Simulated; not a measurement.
# The cost of calculations on SiN3H3

SiN3H3 (SMILES N[Si]1N=[NH+]1) has 7 atoms, and is taken here with a charge of +1 and with spin multiplicity 2. A run at the r²SCAN-D4/def2-SVP level (75 basis functions) finished in 8.1 s, on 1 thread of an AMD EPYC (Zen 3).

Neighbour distances: Si–N 1.66 to 1.73 Å, N–N 1.42 Å, N–H 1.01 to 1.02 Å. Single points, computed with an electronic-structure code. Settings: unrestricted. Each one ran with 1 thread of an AMD EPYC (Zen 3).
- r²SCAN-D4 (def2-SVP, 75 functions; no search from other starts): 8.1 s; energy −454.83485 hartree
- HF (STO-3G, 27 functions): 1.6 s; energy −448.27431 hartree

No ratio is drawn from the two times, since the runs differ in settings. ⟨S²⟩ of the unrestricted determinant reaches 0.93, against 0.75 for a pure spin state.

The r²SCAN-D4/def2-SVP run was launched with `dft run input.yaml --threads 1 --pin off --max-ram 2610MiB --events-out events.jsonl --progress --plain --runs-dir runs`.

Each time is the wall time of a single run on a host shared with other jobs, which makes it rough. The times of the program are those of a development build of December 2026. Unless noted, its times include a search for a lower state from other starts. Results belong to these settings; their convergence is not shown here.
